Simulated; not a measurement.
# The cost of calculations on AmSb

The system is a crystal of composition AmSb. A run at the r²SCAN level (2 atoms, 8×8×10 k mesh) needed 51 s, on 2 threads of an Arm Neoverse V1. Every run below took under a minute.

Cell: 2 atoms, space group P-6m2, edges of 4.674, 4.674 and 3.619 Å, angles of 90°, 90° and 120°, 34.24 Å³ per atom. Single points with forces and stress, computed with an electronic-structure code. Settings: an 8×8×10 k mesh. Hardware for each run: 2 threads of an Arm Neoverse V1.

| Method | Basis | Gap (eV) | Pressure (GPa) | Net moment (μB) | Wall time | Notes |
| --- | --- | --- | --- | --- | --- | --- |
| PBE | PAW, 420 eV | none | −5.1 | – | 8.5 s | no spin polarisation |
| r²SCAN | PAW, 500 eV | none | 0.4 | 6.60 | 51 s | spin-polarised; also populations and fields on a grid |

No ratio is drawn from the two times, since the runs differ in settings.

The r²SCAN run was launched with `dft run input.yaml --threads 2 --pin off --max-ram 3072MiB --backend cpu --events-out ev --progress --plain --runs-dir out`.

Times are wall-clock times, each measured once on a host shared with other jobs, which makes it rough. The times of the program are those of a development build of December 2026. With spin, its times can include a search for a lower state. Some runs may not have reached the lowest state. The results hold for the settings shown, and need not be converged.
